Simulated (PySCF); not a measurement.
# C6H6F3N at 2 levels of theory: results, times and hardware

C6H6F3N (SMILES CC(CF)=C(C#N)C(F)F) has 16 atoms, and is taken here as neutral and with spin multiplicity 1. An NMR calculation at the B3LYP/6-311G** level (216 basis functions) took 58 s in PySCF, on 1 thread of an Arm Neoverse N1. Every run below took under a minute.

Neighbour distances: C–F 1.36 to 1.37 Å, C–N 1.15 Å, C–C 1.35 to 1.51 Å, C–H 1.08 to 1.10 Å. NMR calculations with field gradients, run with PySCF 2.14.0 (with in-house routines). Settings: density fitting. Each one ran with 1 thread of an Arm Neoverse N1.

| Method | Basis | Mean C shielding (ppm) | Mean H shielding (ppm) | HOMO–LUMO gap (eV) | Wall time | Notes |
| --- | --- | --- | --- | --- | --- | --- |
| B3LYP | 6-311G** (216 functions) | 79.3 | 27.91 | 5.75 | 58 s | continuum solvent, cyclohexane |
| PBE0 | pcSseg-1 (200 functions) | 80.7 | 27.42 | 6.15 | 51 s |  |

No cost ratio is given, since the runs differ in settings.

Times are wall-clock times, each measured once on a shared host, where other jobs can slow it. Results belong to these settings; their convergence is not shown here.
